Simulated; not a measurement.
# The cost of calculations on LaRu2As2

The system is a crystal of composition LaRu2As2. A run at the r²SCAN level (5 atoms, 11×11×11 k mesh) finished in 50 s, on 2 threads of an Intel Xeon at 2.3 GHz. Every run below took under ten minutes.

Cell: 5 atoms, space group I4/mmm, edges of 6.212 Å, angles of 140.7°, 140.7° and 56.8°, 19.10 Å³ per atom. Single points with forces, stress and field gradients, computed with an electronic-structure code. Settings: an 11×11×11 k mesh; no spin polarisation. Each run used 2 threads of an Intel Xeon at 2.3 GHz.

| Method | Basis | Gap (eV) | Pressure (GPa) | Largest force (eV/Å) | Wall time | Notes |
| --- | --- | --- | --- | --- | --- | --- |
| LDA | PAW (an earlier set), 420 eV | none | −6.8 | 0.228 | 19 s | also populations |
| PBEsol | PAW with unfrozen cores, 340 eV | none | −3.8 | 0.008 | 66 s |  |
| r²SCAN | PAW (an earlier set), 500 eV | none | −0.5 | 0.144 | 50 s | also populations and fields on a grid |

No ratio to LDA is drawn for r²SCAN, since the runs differ in settings.

Starting cell: 5 atoms, space group I4/mmm, edges of 6.179 Å, angles of 140.2°, 140.2° and 57.6°, 19.17 Å³ per atom. Relaxation at fixed volume, computed with an electronic-structure code. Settings: plane waves to 500 eV with PAW; a 14×14×14 k mesh; no spin polarisation. r²SCAN took 9.0 min on 1 thread of an Arm Neoverse V1. Result: no gap.

The r²SCAN (single point) run was launched with `dft run input.yaml --threads 2 --pin off --max-ram 3072MiB --backend cpu --events-out ev --progress --plain --runs-dir out`.

Each time is the wall time of a single run on a host shared with other jobs, which makes it rough. The times of the program are those of a development build of December 2026. Results belong to these settings; their convergence is not shown here.
